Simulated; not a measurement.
# BSi72N96 at 3 levels of theory: results, times and hardware

The system is a supercell of composition BSi72N96 with a charge of +2 per cell. A run at the HSE06 level (169 atoms, 1×1×1 k mesh) finished in 25 min, on 8 threads of an Intel Xeon at 2.5 GHz (Skylake/Cascade Lake), building on an earlier run.

Cell: 169 atoms, edges of 13.273, 13.273 and 11.705 Å, angles of 90°, 90° and 120°, 10.57 Å³ per atom. Single points with forces, run with an electronic-structure code. Settings: a 1×1×1 k mesh; spin-polarised; total moment held. Hardware for each run: 8 threads of an Intel Xeon at 2.5 GHz (Skylake/Cascade Lake).

| Method | Basis | Gap (eV) | Largest force (eV/Å) | Net moment (μB) | Wall time | Notes |
| --- | --- | --- | --- | --- | --- | --- |
| PBE | PAW (an earlier set), 420 eV | 1.83 | 0.017 | 1.00 | 40 s | started from an earlier run |
| r²SCAN | PAW (an earlier set), 500 eV | 2.26 | 0.192 | 1.00 | 3.3 min |  |
| HSE06 | PAW (an earlier set), 420 eV | 3.17 | 0.417 | 1.00 | 25 min | started from an earlier run; also populations, field gradients and analysis of states |

No ratio to PBE is drawn for r²SCAN or HSE06, since the runs differ in settings. From PBE to HSE06 the gap goes from 1.83 to 3.17 eV.

The HSE06 run was launched with `dft run input.yaml --threads 8 --pin off --max-ram 19783MiB --backend cpu --events-out ev --progress --plain --runs-dir out`.

Each time is the wall time of a single run on a host shared with other jobs, which makes it rough. The program was a development build of December 2026, and later builds may differ in speed. With spin, its times can include a search for a lower state. Gaps lie between the cell's highest filled and lowest empty level on the k mesh. Results belong to these settings; their convergence is not shown here.
